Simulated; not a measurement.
# How long does r²SCAN take for CHAgFSi?

CHAgFSi has 5 atoms, and is taken here as neutral and with spin multiplicity 2. A run at the r²SCAN-D4/def2-SVP level (82 basis functions) finished in 11 s, on 1 thread of an Intel Xeon at 2.5 GHz (Skylake/Cascade Lake). Every run below took under a minute.

Neighbour distances include: Ag–Si 2.46 Å, Ag–C 2.23 Å, Si–C 1.78 Å, C–F 1.34 Å. Single points, run with an electronic-structure code. Settings: unrestricted. Each one ran with 1 thread of an Intel Xeon at 2.5 GHz (Skylake/Cascade Lake).

| Method | Basis | Energy (hartree) | Wall time | Notes |
| --- | --- | --- | --- | --- |
| r²SCAN-D4 | def2-SVP (82 functions) | −574.61085 | 11 s | no search from other starts; core potential |
| HF | STO-3G (47 functions) | −5568.09305 | 51 s |  |

No cost ratio is given, since the runs differ in settings. ⟨S²⟩ of the unrestricted determinant reaches 1.31, against 0.75 for a pure spin state.

The r²SCAN-D4/def2-SVP run was launched with `dft run input.yaml --threads 1 --pin off --max-ram 2610MiB --events-out events.jsonl --progress --plain --runs-dir runs`.

Each time is the wall time of a single run on a host shared with other jobs, which makes it rough. The program was a development build of December 2026, and later builds may differ in speed. Unless noted, its times include a search for a lower state from other starts. Results belong to these settings; their convergence is not shown here.
